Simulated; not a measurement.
# C3H12Si3 at 3 levels of theory: results, times and hardware

C3H12Si3 (SMILES C=C[SiH]([SiH3])[SiH2]C) has 18 atoms, and is taken here as neutral and with spin multiplicity 1. A run at the CCSD(T)/def2-SVP level (156 basis functions) took 85 s, on 2 threads of an AMD EPYC (Zen 3). Every run below took under five minutes.

Neighbour distances include: Si–Si 2.36 to 2.37 Å, Si–C 1.88 to 1.90 Å, C–C 1.34 Å, Si–H 1.49 to 1.50 Å. Single points, run with an electronic-structure code. Each run used 2 threads of an AMD EPYC (Zen 3).

| Method | Basis | Energy (hartree) | Correlation energy (hartree) | Wall time | Notes |
| --- | --- | --- | --- | --- | --- |
| MP2 | def2-TZVPP (387 functions) | −988.32952 | −0.88151 | 46 s | 18 frozen orbitals |
| CCSD(T) | def2-SVP (156 functions) | −987.84999 | −0.83906 | 85 s | 18 frozen orbitals |

No ratio is drawn from the two times, since the runs differ in settings.

Another geometry was used too. Neighbour distances include: Si–Si 2.32 to 2.33 Å, Si–C 1.89 to 1.90 Å, C–C 1.32 Å, Si–H 1.47 to 1.48 Å. Single point, computed with an electronic-structure code. Settings: def2-SVP (156 functions); no search from other starts. r²SCAN-D4 took 5.7 s on 2 threads of an AMD EPYC (Zen 3). Result: energy −989.47401 hartree, HOMO–LUMO gap 5.35 eV.

The CCSD(T)/def2-SVP run was launched with `dft run input.yaml --threads 2 --pin off --max-ram 5220MiB --events-out events.jsonl --progress --plain --runs-dir runs`.

Each time is the wall time of a single run on a shared host, where other jobs can slow it. The program was a development build of December 2026, and later builds may differ in speed. Unless noted, its times include a search for a lower state from other starts. The results hold for the settings shown, and need not be converged.
